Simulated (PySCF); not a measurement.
# What PBE0 and B3LYP cost for C7H11N3

C7H11N3 (SMILES CC(C)(C)c1ccnnn1) has 21 atoms, and is taken here as neutral and with spin multiplicity 1. An NMR calculation at the B3LYP/pcSseg-1 level (225 basis functions) needed 23 s in PySCF, on 1 thread of an AMD EPYC 9R45 (Zen 5). Every run below took under a minute.

Neighbour distances: N–N 1.30 to 1.31 Å, C–N 1.33 to 1.34 Å, C–C 1.39 to 1.54 Å, C–H 1.09 to 1.10 Å. NMR calculations, computed with PySCF 2.14.0 (with in-house routines). Settings: pcSseg-1 (225 functions); density fitting. Each one ran with 1 thread of an AMD EPYC 9R45 (Zen 5).

| Method | Mean C shielding (ppm) | Mean H shielding (ppm) | HOMO–LUMO gap (eV) | Wall time | Notes |
| --- | --- | --- | --- | --- | --- |
| B3LYP | 96.6 | 28.73 | 4.90 | 23 s |  |
| PBE0 | 101.9 | 28.53 | 5.52 | 24 s | continuum solvent, benzene |

No ratio is drawn from the two times, since the runs differ in settings.

Each time is the wall time of a single run on a shared host, where other jobs can slow it. Results belong to these settings; their convergence is not shown here.
